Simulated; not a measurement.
# The cost of calculations on ZnS

The system is a periodic cell of composition ZnS. A run at the HSE06 level (24 atoms, 1×1×1 shifted k mesh) needed 17 s, on one NVIDIA H100 GPU and 2 threads of an AMD EPYC 7R13 (Zen 3). Every run below took under a minute.

Cell: 24 atoms, space group F-43m, edges of 7.575, 7.575 and 11.362 Å, angles of 60°, 19.21 Å³ per atom. Single points with forces, populations and analysis of states, run with an electronic-structure code. Settings: a 1×1×1 shifted k mesh; no spin polarisation; symmetry off.

| Method | Basis | Gap (eV) | Largest force (eV/Å) | Wall time | Hardware | Notes |
| --- | --- | --- | --- | --- | --- | --- |
| PBEsol | PAW, 420 eV | 3.02 | 0.142 | 8.8 s | 2 threads, AMD EPYC 7R13 (Zen 3) | also stress |
| r²SCAN | PAW, 500 eV | 3.68 | 0.138 | 24 s | 2 threads, AMD EPYC 7R13 (Zen 3) |  |
| HSE06 | PAW, 420 eV | – | 0.121 | 17 s | 1 × NVIDIA H100 + 2 threads, AMD EPYC 7R13 (Zen 3) |  |

No ratio to PBEsol is drawn for r²SCAN or HSE06, since the runs differ in hardware or settings. At one k point in this cell, the results of HSE06 may be off.

The HSE06 run was launched with `dft run in.yaml --threads 2 --pin off --max-ram 20900MiB --runs-dir r --events-out ev --progress --plain --backend cuda --devices 0, --max-vram 18GiB`.

Times are wall-clock times, each measured once on a host shared with other jobs, which makes it rough. Other jobs may have used the GPU too. The program was a development build of December 2026, and later builds may differ in speed. Gaps are read on the k mesh, which can miss the band edges. The 1×1×1 mesh is coarse, and a denser one would cost more. The results hold for the settings shown, and need not be converged.
